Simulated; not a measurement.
# What HF and r²SCAN cost for AlGeNH3

AlGeNH3 (SMILES [NH]1[AlH][GeH]1) has 6 atoms, and is taken here as neutral and with spin multiplicity 2. A run at the r²SCAN-D4/def2-SVP level (79 basis functions) needed 5.4 s, on 1 thread of an Arm Neoverse V1. Every run below took under ten seconds.

Neighbour distances include: Al–Ge 2.48 Å, Ge–N 2.03 Å, Al–N 1.76 Å, Ge–H 1.65 Å. Single points, computed with an electronic-structure code. Settings: unrestricted. Each run used 1 thread of an Arm Neoverse V1.

| Method | Basis | Energy (hartree) | Wall time | Notes |
| --- | --- | --- | --- | --- |
| r²SCAN-D4 | def2-SVP (79 functions) | −2375.49874 | 5.4 s | no search from other starts |
| HF | STO-3G (35 functions) | −2346.14169 | 0.50 s |  |

No cost ratio is given, since the runs differ in settings.

The r²SCAN-D4/def2-SVP run was launched with `dft run input.yaml --threads 1 --pin off --max-ram 2610MiB --events-out events.jsonl --progress --plain --runs-dir runs`.

Times are wall-clock times, each measured once on a shared host, where other jobs can slow it. The program was a development build of December 2026, and later builds may differ in speed. Unless noted, its times include a search for a lower state from other starts. The results hold for the settings shown, and need not be converged.
